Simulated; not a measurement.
The cost of calculations on Ti8HO16

The system is a supercell of composition Ti8HO16. A run at the r²SCAN level (25 atoms, 1×1×1 shifted k mesh) took 15 s, on 8 threads of an Arm Neoverse V1. Every run below took under a minute.

Cell: 25 atoms, edges of 7.597, 7.597 and 5.545 Å, angles of 110°, 110° and 90°, 11.20 Å³ per atom. Single points with forces, computed with an electronic-structure code. Settings: a 1×1×1 shifted k mesh; spin-polarised; total moment held. Each run used 8 threads of an Arm Neoverse V1.

Method  Basis                         Gap (eV)  Largest force (eV/Å)  Net moment (μB)  Wall time
LDA     PAW (an earlier set), 420 eV  0.19      –                     1.00             6.7 s
PBE     PAW (an earlier set), 550 eV  0.25      0.021                 1.00             8.4 s
r²SCAN  PAW (an earlier set), 500 eV  0.29      0.397                 1.00             15 s

No ratio to PBE is drawn for r²SCAN, since the runs differ in settings.

The r²SCAN run was launched with:
    dft run input.yaml --threads 8 --pin off --max-ram 19783MiB --backend cpu --events-out ev --progress --plain --runs-dir out

Each time is the wall time of a single run on a host shared with other jobs, which makes it rough. The program was a development build of December 2026, and later builds may differ in speed. With spin, its times can include a search for a lower state. Gaps lie between the cell's highest filled and lowest empty level on the k mesh. The 1×1×1 mesh is coarse, and a denser one would cost more. Some runs may not have reached the lowest state. Results belong to these settings; their convergence is not shown here.
